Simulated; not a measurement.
# What PBE and r²SCAN cost for CdS2

The system is a crystal of composition CdS2. A relaxation of cell and atoms at the r²SCAN+rVV10 level (3 atoms, 8×8×8 k mesh) took 47 s, on 2 threads of an Arm Neoverse V2. Every run below took under a minute.

Starting cell: 3 atoms, space group I4/mmm, edges of 5.205 Å, angles of 139.1°, 139.1° and 59.3°, 19.97 Å³ per atom. Relaxation of cell and atoms, run with an electronic-structure code. Further output: fields on a grid. Settings: plane waves to 500 eV with PAW; an 8×8×8 k mesh; no spin polarisation. r²SCAN+rVV10 took 47 s on 2 threads of an Arm Neoverse V2. Result: relaxed volume 20.94 Å³/atom, no gap.

Starting cell: 3 atoms, space group I4/mmm, edges of 5.459 Å, angles of 138.2°, 138.2° and 60.5°, 23.79 Å³ per atom. Relaxation of cell and atoms, computed with an electronic-structure code. Settings: plane waves to 420 eV with PAW; a 6×6×6 k mesh; no spin polarisation. PBE took 21 s on 1 thread of an Intel Xeon Platinum 8375C (Ice Lake). Result: relaxed volume 22.59 Å³/atom, no gap.

The r²SCAN+rVV10 run was launched with `dft run input.yaml --threads 2 --pin off --max-ram 2211MiB --backend cpu --events-out ev --progress --plain --runs-dir out`.

Times are wall-clock times, each measured once on a shared host, where other jobs can slow it. The program was a development build of December 2026, and later builds may differ in speed. The results hold for the settings shown, and need not be converged.
